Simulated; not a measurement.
# C13H13ClS: results and run times by method

C13H13ClS (SMILES C[S+](c1ccccc1)c1ccccc1.[Cl-]) has 28 atoms, and is taken here as neutral and with spin multiplicity 1. A run at the RPA@PBE/def2-SVP level (283 basis functions) needed 16 s, on 4 threads of an Arm Neoverse V2, building on an earlier run. Every run below took under a minute.

Neighbour distances: C–S 1.81 to 1.88 Å, C–C 1.40 Å, C–H 1.09 to 1.10 Å. No bond of normal length joins C13H13S and Cl, which come within 2.42 Å. Single points, run with an electronic-structure code. Hardware for each run: 4 threads of an Arm Neoverse V2.

| Method | Basis | Energy (hartree) | Correlation energy (hartree) | HOMO–LUMO gap (eV) | Dipole (D) | Wall time | Notes |
| --- | --- | --- | --- | --- | --- | --- | --- |
| PBE-D4 | def2-SVP (283 functions) | −1359.94562 | – | 2.27 | – | 5.5 s | no search from other starts; started from an earlier run |
| r²SCAN | 6-31G* (244 functions) | −1361.15775 | – | – | 9.32 | 17 s | also forces |
| HF | STO-3G (96 functions) | −1341.44142 | – | 9.60 | – | 1.1 s | no search from other starts |
| PBE0-D4 | def2-SVP (283 functions) | −1360.06564 | – | 4.30 | – | 12 s | no search from other starts; started from an earlier run |
| MP2 | def2-SVP (283 functions) | −1358.16320 | −1.99256 | – | – | 14 s | 23 frozen orbitals; no search from other starts; started from an earlier run |
| RPA@PBE | def2-SVP (283 functions) | −1359.20041 | −3.14508 | – | – | 16 s | 23 frozen orbitals; no search from other starts; started from an earlier run |

No ratio to PBE-D4/def2-SVP is drawn for the higher levels, because of different settings or a start from an earlier run.

The RPA@PBE/def2-SVP run was launched with `dft run in.yaml --threads 4 --pin off --events-out ev --progress --plain --max-ram 6963MiB`.

Times are wall-clock times, each measured once on a host shared with other jobs, which makes it rough. The times of the program are those of a development build of December 2026. Unless noted, its times include a search for a lower state from other starts. Results belong to these settings; their convergence is not shown here.
